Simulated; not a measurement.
# The cost of calculations on GeH2SO

GeH2SO has 5 atoms, and is taken here with a charge of −1 and with spin multiplicity 2. A run at the r²SCAN-D4/def2-SVPD level (104 basis functions) took 2.8 s, on 2 threads of an Intel Xeon Platinum 8259CL (Cascade Lake). Every run below took under ten seconds.

Neighbour distances: Ge–S 2.16 Å, Ge–O 1.89 Å, O–H 0.95 Å. No bond of normal length joins GeHSO and H, which come within 1.95 Å. Single points, computed with an electronic-structure code. Settings: unrestricted. Each run used 2 threads of an Intel Xeon Platinum 8259CL (Cascade Lake).
- r²SCAN-D4 (def2-SVPD, 104 functions; no search from other starts): 2.8 s; energy −2551.18878 hartree
- HF (STO-3G, 34 functions): 0.79 s; energy −2519.71423 hartree

No ratio is drawn from the two times, since the runs differ in settings.

The r²SCAN-D4/def2-SVPD run was launched with `dft run input.yaml --threads 2 --pin off --max-ram 4350MiB --events-out events.jsonl --progress --plain --runs-dir runs`.

Times are wall-clock times, each measured once on a host shared with other jobs, which makes it rough. The program was a development build of December 2026, and later builds may differ in speed. Unless noted, its times include a search for a lower state from other starts. Results belong to these settings; their convergence is not shown here.
